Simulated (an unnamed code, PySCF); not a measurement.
# C6H5ClS at 4 levels of theory: results, times and hardware

C6H5ClS (SMILES Sc1ccc(Cl)cc1) has 13 atoms, and is taken here as neutral and with spin multiplicity 1. A run at the CCSD(T)/def2-SVP level (145 basis functions) took 22 s in the unnamed code, on 4 threads of an Arm Neoverse V2.

Neighbour distances include: C–Cl 1.73 Å, C–S 1.76 Å, C–C 1.39 to 1.40 Å, S–H 1.35 Å. Single points, computed with the unnamed code. Each run used 4 threads of an Arm Neoverse V2.
- MP2 (def2-TZVPP, 340 functions; 16 frozen orbitals): 8.7 s; energy −1088.55824 hartree, correlation energy −1.30791 hartree
- CCSD(T) (def2-SVP, 145 functions; 16 frozen orbitals): 22 s; energy −1087.84520 hartree, correlation energy −1.14319 hartree

No ratio is drawn from the two times, since the runs differ in settings.

Another geometry was used too. Neighbour distances include: C–Cl 1.73 Å, C–S 1.77 Å, C–C 1.38 to 1.39 Å, S–H 1.33 Å. TDDFT calculation with polarisability and fields on a grid, computed with PySCF 2.14.0 (with in-house routines). Settings: def2-SVPD (214 functions); density fitting; PBE0 (6 singlets and 2 triplets). Result: lowest singlet excitation 4.63 eV, HOMO–LUMO gap 5.66 eV.

Neighbour distances include: C–Cl 1.73 Å, C–S 1.77 Å, C–C 1.38 to 1.39 Å, S–H 1.33 Å. Single point, run with the unnamed code. Settings: def2-SVP (145 functions); no search from other starts. r²SCAN-D4 took 1.9 s on 4 threads of an Arm Neoverse V2. Result: energy −1089.41380 hartree.

The CCSD(T)/def2-SVP run was launched with `dft run input.yaml --threads 4 --pin off --max-ram 7830MiB --events-out events.jsonl --progress --plain --runs-dir runs`.

Each time is the wall time of a single run on a shared host, where other jobs can slow it. The unnamed code was a development build of December 2026, and later builds may differ in speed. Unless noted, its times include a search for a lower state from other starts. Results belong to these settings; their convergence is not shown here.
